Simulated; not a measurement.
# The cost of calculations on SnSe

The system is a periodic cell of composition SnSe. A run at the HSE06 level (72 atoms, 1×1×1 shifted k mesh) finished in 2.0 min, on one NVIDIA H100 GPU and 4 threads of an AMD EPYC 7R13 (Zen 3). Every run below took under five minutes.

Cell: 72 atoms, space group Pnma, edges of 11.812, 12.624 and 13.676 Å, angles of 90°, 28.32 Å³ per atom. Single points, computed with an electronic-structure code. Settings: a 1×1×1 shifted k mesh; no spin polarisation. Each run used one NVIDIA H100 GPU and 4 threads of an AMD EPYC 7R13 (Zen 3).

| Method | Basis | Gap (eV) | Pressure (GPa) | Largest force (eV/Å) | Wall time | Notes |
| --- | --- | --- | --- | --- | --- | --- |
| PBE | PAW (an earlier set), 420 eV | 1.32 | – | – | 2.1 s |  |
| r²SCAN | PAW (an earlier set), 500 eV | 1.62 | −1.1 | 0.210 | 5.6 s | also forces and stress |
| HSE06 | PAW (an earlier set), 420 eV | 1.85 | −1.6 | 0.206 | 2.0 min | also forces and stress |

No ratio to PBE is drawn for r²SCAN or HSE06, since the runs differ in settings. From PBE to HSE06 the gap goes from 1.32 to 1.85 eV.

Times are wall-clock times, each measured once on a shared host, where other jobs can slow it. Other jobs may have used the GPU too. The times of the program are those of a development build of December 2026. Gaps are read on the k mesh, which can miss the band edges. The results hold for the settings shown, and need not be converged.
